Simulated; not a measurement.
# What PBE and r²SCAN cost for Sc2Ga5As

The system is a crystal of composition Sc2Ga5As. A run at the r²SCAN level (8 atoms, 8×8×4 k mesh) took 60 s, on 1 thread of an Intel Xeon at 2.7 GHz. Every run below took under five minutes.

Cell: 8 atoms, space group P4/mmm, edges of 4.060, 4.060 and 8.691 Å, angles of 90°, 17.91 Å³ per atom. Single points with forces and stress, run with an electronic-structure code. Settings: no spin polarisation. Each run used 1 thread of an Intel Xeon at 2.7 GHz.

| Method | Basis | k mesh | Gap (eV) | Pressure (GPa) | Largest force (eV/Å) | Wall time |
| --- | --- | --- | --- | --- | --- | --- |
| PBE | PAW, 420 eV | 6×6×4 | none | 0.0 | 0.026 | 19 s |
| r²SCAN | PAW, 500 eV | 8×8×4 | none | −2.3 | 0.073 | 60 s |

No ratio is drawn from the two times, since the runs differ in settings.

The r²SCAN run was launched with `dft run input.yaml --threads 1 --pin off --max-ram 2560MiB --backend cpu --events-out ev --progress --plain --runs-dir out`.

Each time is the wall time of a single run on a host shared with other jobs, which makes it rough. The times of the program are those of a development build of December 2026. The results hold for the settings shown, and need not be converged.
